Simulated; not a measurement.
# Timings for CdAl2S4: PBEsol and r²SCAN

The system is a crystal of composition CdAl2S4. A relaxation of cell and atoms at the r²SCAN+rVV10 level (7 atoms, 4×4×8 k mesh) took 58 s, on 2 threads of an AMD EPYC 7R13 (Zen 3). Every run below took under a minute.

Starting cell: 7 atoms, space group P4/mmm, edges of 6.361, 6.361 and 3.224 Å, angles of 90°, 18.63 Å³ per atom. Relaxation of cell and atoms, computed with an electronic-structure code. Settings: plane waves to 500 eV with PAW; a 4×4×8 k mesh; no spin polarisation. r²SCAN+rVV10 took 58 s on 2 threads of an AMD EPYC 7R13 (Zen 3). Result: relaxed volume 19.09 Å³/atom, no gap.

Starting cell: 14 atoms, space group P1, edges of 6.359, 6.378 and 6.423 Å, angles of 90.1°, 89.6° and 90.5°, 18.61 Å³ per atom. Relaxation of cell and atoms, computed with an electronic-structure code. Settings: plane waves to 420 eV with PAW; a 4×4×4 k mesh; no spin polarisation. PBEsol took 42 s on one NVIDIA H100 GPU and 2 threads of an AMD EPYC 7R13 (Zen 3). Result: relaxed volume 21.94 Å³/atom, gap 0.71 eV.

The r²SCAN+rVV10 run was launched with `dft run input.yaml --threads 2 --pin off --max-ram 29491MiB --backend cpu --events-out ev --progress --plain --runs-dir out`.

Times are wall-clock times, each measured once on a host shared with other jobs, which makes it rough. Other jobs may have used the GPU too. The times of the program are those of a development build of December 2026. Gaps are read on the k mesh, which can miss the band edges. Results belong to these settings; their convergence is not shown here.
